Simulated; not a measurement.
# Si71AsN96: results and run times by method

The system is a supercell of composition Si71AsN96 with a charge of +1 per cell. A run at the HSE06 level (168 atoms, 1×1×1 k mesh) finished in 7.1 min, on 8 threads of an Arm Neoverse V2, building on an earlier run. Every run below took under ten minutes.

Cell: 168 atoms, edges of 13.273, 13.273 and 11.705 Å, angles of 90°, 90° and 120°, 10.63 Å³ per atom. Single points with forces, computed with an electronic-structure code. Settings: no spin polarisation. Hardware for each run: 8 threads of an Arm Neoverse V2.

| Method | Basis | k mesh | Gap (eV) | Largest force (eV/Å) | Wall time | Notes |
| --- | --- | --- | --- | --- | --- | --- |
| PBE | PAW (an earlier set), 420 eV | 2×2×2 shifted | 3.29 | 0.032 | 4.5 min | started from an earlier run; also populations and analysis of states |
| r²SCAN | PAW (an earlier set), 500 eV | 1×1×1 | 3.73 | 0.244 | 38 s |  |
| HSE06 | PAW (an earlier set), 420 eV | 1×1×1 | 4.74 | 0.406 | 7.1 min | started from an earlier run; also populations and analysis of states |

No ratio to PBE is drawn for r²SCAN or HSE06, since the runs differ in settings.

The HSE06 run was launched with `dft run input.yaml --threads 8 --pin off --max-ram 19783MiB --backend cpu --events-out ev --progress --plain --runs-dir out`.

Each time is the wall time of a single run on a shared host, where other jobs can slow it. The program was a development build of December 2026, and later builds may differ in speed. Gaps lie between the cell's highest filled and lowest empty level on the k mesh. The results hold for the settings shown, and need not be converged.
